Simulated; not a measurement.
The cost of calculations on CH5AlBN

CH5AlBN (SMILES [NH2][Al]1[BH][CH2]1) has 9 atoms, and is taken here as neutral and with spin multiplicity 1. A run at the CCSD(T)/def2-TZVPP level (205 basis functions) needed 46 s, on 2 threads of an Arm Neoverse V2.

Neighbour distances include: Al–N 1.77 Å, Al–C 2.15 Å, Al–B 1.96 Å, B–C 1.46 Å. Single points, run with an electronic-structure code. Each run used 2 threads of an Arm Neoverse V2.

Method      Basis                       Energy (hartree)  Correlation energy (hartree)  HOMO–LUMO gap (eV)  Dipole (D)  Wall time  Notes
LDA         def2-TZVPP (205 functions)  −361.00513        –                             3.68                –           1.1 s
BLYP-D4     def2-TZVPP (205 functions)  −363.13719        –                             3.66                –           2.0 s
B97M-V      def2-TZVPP (205 functions)  −363.11916        –                             4.06                –           9.0 s
r²SCAN-D4   def2-TZVPP (205 functions)  −363.07478        –                             4.16                3.35        4.5 s      also forces
HSE06-D4    def2-TZVPP (205 functions)  −362.89844        –                             4.74                –           2.7 s
PBE0-D4     def2-TZVPP (205 functions)  −362.91197        –                             5.50                –           2.6 s
r²SCAN0-D4  def2-TZVPP (205 functions)  −363.05580        –                             5.77                –           4.0 s
B2PLYP      def2-TZVPP (205 functions)  −362.94791        –                             –                   –           4.8 s      8 frozen orbitals
MP2         def2-QZVPP (391 functions)  −362.46107        −0.60411                      –                   –           17 s       8 frozen orbitals
RPA@PBE     def2-TZVPP (205 functions)  −362.75850        −0.95413                      –                   –           5.5 s      8 frozen orbitals
CCSD(T)     def2-TZVPP (205 functions)  −362.46965        −0.62550                      –                   –           46 s       8 frozen orbitals

At the same numerical settings on the same kind of machine, B2PLYP/def2-TZVPP took about 4.1 times as long as LDA/def2-TZVPP, RPA@PBE/def2-TZVPP about 4.8 times and CCSD(T)/def2-TZVPP about 40 times. No ratio to LDA/def2-TZVPP is drawn for r²SCAN-D4/def2-TZVPP or MP2/def2-QZVPP, since the runs differ in settings.

The CCSD(T)/def2-TZVPP run was launched with:
    dft run in.yaml --threads 2 --pin off --events-out ev --progress --plain --max-ram 4352MiB

Each time is the wall time of a single run on a shared host, where other jobs can slow it. The times of the program are those of a development build of December 2026. Unless noted, its times include a search for a lower state from other starts. Results belong to these settings; their convergence is not shown here.
